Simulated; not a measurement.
# The cost of calculations on CH4AlBFN

CH4AlBFN has 9 atoms, and is taken here as neutral and with spin multiplicity 3, which need not be its ground state. A run at the ωB97M-V/def2-SVPD level (139 basis functions) finished in 58 s, on 2 threads of an Arm Neoverse V2. Every run below took under a minute.

Neighbour distances include: Al–N 1.84 Å, Al–C 1.87 Å, Al–B 2.22 Å, C–F 1.34 Å. Single points with forces, computed with an electronic-structure code. Each one ran with 2 threads of an Arm Neoverse V2.
- PBEsol-D3(BJ)-ATM (def2-mTZVPP, 128 functions; restricted open-shell): 21 s; energy −460.59801 hartree, dipole 3.91 D
- ωB97M-V (def2-SVPD, 139 functions; unrestricted): 58 s; energy −461.84757 hartree, dipole 4.07 D

No cost ratio is given, since the runs differ in settings.

The ωB97M-V/def2-SVPD run was launched with `dft run in.yaml --threads 2 --pin off --events-out ev --progress --plain --max-ram 4352MiB`.

Times are wall-clock times, each measured once on a host shared with other jobs, which makes it rough. The times of the program are those of a development build of December 2026. Unless noted, its times include a search for a lower state from other starts. The results hold for the settings shown, and need not be converged.
